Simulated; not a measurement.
# The cost of calculations on C6H7In

C6H7In has 14 atoms, and is taken here as neutral and with spin multiplicity 1. A run at the CCSD(T)/def2-SVP level (145 basis functions) took 70 s, on 2 threads of an Arm Neoverse V2. Every run below took under five minutes.

Neighbour distances: In–C 2.48 to 2.72 Å, C–C 1.33 to 1.53 Å, C–H 1.09 to 1.11 Å. Single points, run with an electronic-structure code. Settings: core potential. Each one ran with 2 threads of an Arm Neoverse V2.
- MP2 (def2-TZVPP, 334 functions; 10 frozen orbitals): 26 s; energy −421.75276 hartree, correlation energy −1.25908 hartree
- CCSD(T) (def2-SVP, 145 functions; 10 frozen orbitals): 70 s; energy −421.21486 hartree, correlation energy −0.97863 hartree

No ratio is drawn from the two times, since the runs differ in settings.

Another geometry was used too. Neighbour distances: In–C 2.50 to 2.61 Å, C–C 1.32 to 1.53 Å, C–H 1.08 to 1.10 Å. Single point, run with an electronic-structure code. Settings: def2-SVP (145 functions); no search from other starts; core potential. r²SCAN-D4 took 4.5 s on 2 threads of an Arm Neoverse V2. Result: energy −422.66890 hartree, HOMO–LUMO gap 2.78 eV.

The CCSD(T)/def2-SVP run was launched with `dft run input.yaml --threads 2 --pin off --max-ram 6090MiB --events-out events.jsonl --progress --plain --runs-dir runs`.

Each time is the wall time of a single run on a shared host, where other jobs can slow it. The program was a development build of December 2026, and later builds may differ in speed. Unless noted, its times include a search for a lower state from other starts. Results belong to these settings; their convergence is not shown here.
